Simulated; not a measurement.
# What PBE and CCSD(T) cost for VH4O3Cl2

VH4O3Cl2 has 10 atoms, and is taken here with a charge of +1 and with spin multiplicity 1. A run at the CCSD(T)/def2-SVP level (129 basis functions) took 13 s, on 4 threads of an Intel Xeon 6975P-C (Granite Rapids), building on an earlier run. Every run below took under a minute.

Neighbour distances: V–Cl 2.27 Å, V–O 1.54 to 2.05 Å, O–H 0.97 Å. Single points, computed with an electronic-structure code. Settings: no search from other starts. Each one ran with 4 threads of an Intel Xeon 6975P-C (Granite Rapids).

| Method | Basis | Energy (hartree) | Correlation energy (hartree) | HOMO–LUMO gap (eV) | Wall time | Notes |
| --- | --- | --- | --- | --- | --- | --- |
| PBE-D4 | def2-TZVP (236 functions) | −2091.74347 | – | 1.69 | 1.6 s | started from an earlier run |
| PBE0-D4 | def2-TZVP (236 functions) | −2091.76545 | – | 3.76 | 3.0 s |  |
| CCSD(T) | def2-SVP (129 functions) | −2089.34975 | −1.39387 | – | 13 s | 18 frozen orbitals; started from an earlier run |

No ratio to PBE-D4/def2-TZVP is drawn for PBE0-D4/def2-TZVP or CCSD(T)/def2-SVP, since the runs differ in settings.

The CCSD(T)/def2-SVP run was launched with `dft run in.yaml --threads 4 --pin off --events-out ev --progress --plain --max-ram 8704MiB`.

Times are wall-clock times, each measured once on a shared host, where other jobs can slow it. The program was a development build of December 2026, and later builds may differ in speed. Results belong to these settings; their convergence is not shown here.
